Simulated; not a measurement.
How long does PBE0 take for C5H9N2?

C5H9N2 (SMILES CCn1cc[nH+]c1) has 16 atoms, and is taken here with a charge of +1 and with spin multiplicity 1. A geometry optimisation at the PBE0-D4/def2-TZVP level (271 basis functions) needed 50 s, on 4 threads of an Intel Xeon Platinum 8488C (Sapphire Rapids).

Neighbour distances at the start: C–N 1.34 to 1.48 Å, C–C 1.38 to 1.52 Å, N–H 1.03 Å, C–H 1.09 to 1.11 Å. Geometry optimisations, computed with an electronic-structure code. Each one ran with 4 threads of an Intel Xeon Platinum 8488C (Sapphire Rapids).

Method   Basis                      Energy (hartree)  Wall time
PBE-D4   def2-SVP (143 functions)   −304.63837        8.3 s
HF       6-31G* (123 functions)     −303.27537        19 s
PBE0-D4  def2-TZVP (271 functions)  −304.99124        50 s

No ratio to PBE-D4/def2-SVP is drawn for PBE0-D4/def2-TZVP, since the runs differ in settings.

The PBE0-D4/def2-TZVP run was launched with:
    dft run input.yaml --threads 4 --pin off --max-ram 10240MiB --backend cpu --events-out ev --progress --plain --runs-dir out

Each time is the wall time of a single run on a shared host, where other jobs can slow it. The times of the program are those of a development build of December 2026. Unless noted, its times include a search for a lower state from other starts. Results belong to these settings; their convergence is not shown here.
